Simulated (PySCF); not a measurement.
# Timings for SiHI: PBE, CCSD(T) and more

SiHI has 3 atoms, and is taken here as neutral and with spin multiplicity 1. A run at the CCSD(T)/def2-TZVPP level (106 basis functions) took 4.0 min in PySCF, on 1 thread of an Intel Xeon at 2.6 GHz (Ice Lake). Every run below took under five minutes.

Neighbour distances: Si–I 2.46 Å, Si–H 1.53 Å. Single points, run with PySCF 2.14.0. Settings: def2-TZVPP (106 functions); density fitting; core potential. Hardware for each run: 1 thread of an Intel Xeon at 2.6 GHz (Ice Lake).

| Method | Energy (hartree) | Correlation energy (hartree) | HOMO–LUMO gap (eV) | Dipole (D) | Wall time | Notes |
| --- | --- | --- | --- | --- | --- | --- |
| PBE-D4 | −587.63333 | – | 1.84 | 0.62 | 11 s |  |
| SVWN5 | −586.22245 | – | 1.74 | 0.70 | 9.0 s |  |
| r²SCAN-D4 | −587.87621 | – | 2.13 | 0.70 | 15 s |  |
| B3LYP-D4 | −587.91375 | – | 3.30 | 0.89 | 7.5 s |  |
| PBE0-D4 | −587.68304 | – | 3.64 | 0.86 | 7.5 s |  |
| ωB97M-V | −587.75337 | – | 7.61 | 1.15 | 38 s |  |
| PBE-QIDH | −587.43782 | – | – | – | 7.8 s | 9 frozen orbitals |
| CCSD(T) | −586.77232 | −0.60213 | – | – | 4.0 min | 9 frozen orbitals |

At the same numerical settings on the same kind of machine, ωB97M-V took about 3.3 times as long as PBE-D4, PBE-QIDH about 0.69 times and CCSD(T) about 21 times. A ratio under one can come from fewer iterations or a quieter host.

The CCSD(T) run was launched with `python input.py`.

Each time is the wall time of a single run on a host shared with other jobs, which makes it rough. Results belong to these settings; their convergence is not shown here.
